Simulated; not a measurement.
How long does r²SCAN take for Co3Zn?

The system is a crystal of composition Co3Zn. A relaxation of cell and atoms at the r²SCAN level (4 atoms, 14×14×14 k mesh) needed 7.4 min, on 1 thread of an Arm Neoverse V1.

Starting cell: 4 atoms, space group Pm-3m, edges of 3.572 Å, angles of 90°, 11.39 Å³ per atom. Relaxations of cell and atoms, run with an electronic-structure code. Further output: populations. Settings: a 14×14×14 k mesh; spin-polarised.

Method  Basis        Relaxed volume (Å³/atom)  Gap (eV)  Net moment (μB)  Wall time  Hardware
PBE     PAW, 420 eV  11.58                     none      4.75             2.8 min    1 thread, Arm Neoverse V2
r²SCAN  PAW, 500 eV  11.42                     none      5.26             7.4 min    1 thread, Arm Neoverse V1

No cost ratio is given, since the runs differ in hardware and settings.

The r²SCAN run was launched with:
    dft run input.yaml --threads 1 --pin off --max-ram 2560MiB --backend cpu --events-out ev --progress --plain --runs-dir out

Times are wall-clock times, each measured once on a host shared with other jobs, which makes it rough. The program was a development build of December 2026, and later builds may differ in speed. With spin, its times can include a search for a lower state. Some runs may not have reached the lowest state. Results belong to these settings; their convergence is not shown here.
